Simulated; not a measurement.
C4H5FN: results and run times by method

C4H5FN has 11 atoms, and is taken here with a charge of +1 and with spin multiplicity 1. A run at the CCSD(T)/def2-SVP level (109 basis functions) needed 17 s, on 2 threads of an Arm Neoverse V1. Every run below took under a minute.

Neighbour distances: C–F 1.30 Å, C–N 1.27 to 1.47 Å, C–C 1.41 to 1.55 Å, C–H 1.10 to 1.12 Å. Single points, run with an electronic-structure code. Each one ran with 2 threads of an Arm Neoverse V1.

Method   Basis                       Energy (hartree)  Correlation energy (hartree)  Wall time  Notes
MP2      def2-TZVPP (256 functions)  −309.05245        −1.07379                      8.7 s      6 frozen orbitals
CCSD(T)  def2-SVP (109 functions)    −308.55846        −0.94555                      17 s       6 frozen orbitals

No ratio is drawn from the two times, since the runs differ in settings.

Another geometry was used too. Neighbour distances: C–F 1.30 Å, C–N 1.25 to 1.43 Å, C–C 1.38 to 1.55 Å, C–H 1.08 to 1.10 Å. Single point, run with an electronic-structure code. Settings: def2-SVP (109 functions); no search from other starts. r²SCAN-D4 took 2.1 s on 2 threads of an Arm Neoverse V1. Result: energy −309.21253 hartree.

The CCSD(T)/def2-SVP run was launched with:
    dft run input.yaml --threads 2 --pin off --max-ram 4350MiB --events-out events.jsonl --progress --plain --runs-dir runs

Each time is the wall time of a single run on a host shared with other jobs, which makes it rough. The program was a development build of December 2026, and later builds may differ in speed. Unless noted, its times include a search for a lower state from other starts. The results hold for the settings shown, and need not be converged.
